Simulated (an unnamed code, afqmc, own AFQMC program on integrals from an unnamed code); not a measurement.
C2H6ClCuS at 12 levels of theory: results, times and hardware

C2H6ClCuS has 11 atoms, and is taken here as neutral and with spin multiplicity 1. A run at the CCSD(T)/def2-TZVPP level (294 basis functions) needed 4.8 s in the unnamed code, on one NVIDIA H100 GPU and 1 thread of an AMD EPYC 7R13 (Zen 3).

Neighbour distances: Cu–Cl 2.10 Å, Cu–S 2.20 Å, C–S 1.81 Å, C–H 1.10 Å. Single points, run with the unnamed code. Hardware for each run: one NVIDIA H100 GPU and 1 thread of an AMD EPYC 7R13 (Zen 3).

Method   Basis                       Energy (hartree)  Correlation energy (hartree)  Wall time  Notes
PBE      def2-TZVP (217 functions)   −2578.16923       –                             2.2 s      unrestricted
r²SCAN   def2-TZVP (217 functions)   −2578.76630       –                             3.2 s      unrestricted
HF       def2-SVP (125 functions)    −2574.70215       –                             0.96 s     unrestricted
B3LYP    def2-TZVP (217 functions)   −2578.96969       –                             2.7 s      unrestricted
PBE0     def2-TZVP (217 functions)   −2578.24761       –                             2.1 s      unrestricted
ωB97M-V  def2-TZVP (217 functions)   −2578.69366       –                             3.7 s      unrestricted
B2PLYP   def2-TZVP (217 functions)   −2578.23936       –                             2.4 s      21 frozen orbitals; unrestricted
MP2      def2-QZVPP (534 functions)  −2576.74424       −1.35240                      4.8 s      21 frozen orbitals
CCSD(T)  def2-TZVPP (294 functions)  −2576.61838       −1.29562                      4.8 s      21 frozen orbitals

No ratio to PBE/def2-TZVP is drawn for the higher levels, because of different settings or searches for a lower state.

The geometry is the same as above. Single point, run with afqmc (an in-house AFQMC program). Settings: def2-SVP (125 functions); 38 correlated electrons; integrals made beforehand; AFQMC/CISD (phaseless, with the CISD trial state; statistical error 0.37 millihartree) on one NVIDIA H100 GPU and 2 threads of an AMD EPYC 7R13 (Zen 3). Result: energy −2575.63463 hartree.

Another geometry was used too. Neighbour distances: Cu–Cl 2.11 Å, Cu–S 2.21 Å, C–S 1.83 Å, C–H 1.10 Å. Single points, computed with the unnamed code. Settings: def2-TZVP (217 functions); no search from other starts; started from an earlier run. Hardware for each run: 4 threads of an Arm Neoverse V2.

Method   Energy (hartree)  Correlation energy (hartree)  HOMO–LUMO gap (eV)  Dipole (D)  Wall time  Notes
PBE-D4   −2578.17898       –                             3.76                7.95        2.8 s      also forces
RPA@PBE  −2576.96037       −1.73613                      –                   –           6.0 s      21 frozen orbitals

The CCSD(T)/def2-TZVPP run was launched with:
    dft run in.yaml --threads 1 --pin off --events-out ev --progress --plain --max-ram 16896MiB --backend cuda --devices 0, --max-vram 18GiB

Each time is the wall time of a single run on a host shared with other jobs, which makes it rough. Other jobs may have used the GPU too. The times of the unnamed code are those of a development build of December 2026. Unless noted, its times include a search for a lower state from other starts. The results hold for the settings shown, and need not be converged.
